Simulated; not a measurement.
# How long does r²SCAN take for BF3?

The system is a periodic cell of composition BF3. A run at the r²SCAN level (32 atoms, 5×2×3 k mesh) needed 3.4 min, on 1 thread of an Arm Neoverse V1.

Cell: 32 atoms, space group P2_1/c, edges of 4.576, 13.481 and 7.128 Å, angles of 90°, 108.4° and 90°, 13.04 Å³ per atom. Single points with forces, stress, populations and field gradients, computed with an electronic-structure code. Settings: a 5×2×3 k mesh; no spin polarisation. Hardware for each run: 1 thread of an Arm Neoverse V1.
- PBE (plane waves to 420 eV with PAW; also fields on a grid): 1.9 min; gap 8.53 eV, pressure 3.0 GPa, largest force 0.225 eV/Å
- r²SCAN (plane waves to 500 eV with PAW): 3.4 min; gap 9.43 eV, pressure −0.7 GPa, largest force 0.310 eV/Å

No ratio is drawn from the two times, since the runs differ in settings.

The r²SCAN run was launched with `dft run input.yaml --threads 1 --pin off --max-ram 2560MiB --backend cpu --events-out ev --progress --plain --runs-dir out`.

Times are wall-clock times, each measured once on a shared host, where other jobs can slow it. The times of the program are those of a development build of December 2026. Gaps are read on the k mesh, which can miss the band edges. The results hold for the settings shown, and need not be converged.
